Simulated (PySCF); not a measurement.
How long does mPW1PW91 take for C6H9FO?

C6H9FO (SMILES CC(=O)C1CC(F)C1) has 17 atoms, and is taken here as neutral and with spin multiplicity 1. An NMR calculation at the mPW1PW91/pcSseg-1 level (181 basis functions) finished in 48 s in PySCF, on 1 thread of an Intel Xeon at 2.5 GHz. Every run below took under five minutes.

Neighbour distances: C–F 1.37 Å, C–O 1.21 Å, C–C 1.51 to 1.55 Å, C–H 1.10 Å. NMR calculations, computed with PySCF 2.14.0 (with in-house routines). Settings: pcSseg-1 (181 functions); density fitting. Hardware for each run: 1 thread of an Intel Xeon at 2.5 GHz.

Method    Mean C shielding (ppm)  Mean H shielding (ppm)  HOMO–LUMO gap (eV)  Wall time  Notes
mPW1PW91  111.9                   28.87                   6.70                48 s
ωB97X-D   111.3                   28.81                   10.53               73 s       continuum solvent, chloroform

No cost ratio is given, since the runs differ in settings.

Each time is the wall time of a single run on a shared host, where other jobs can slow it. Results belong to these settings; their convergence is not shown here.
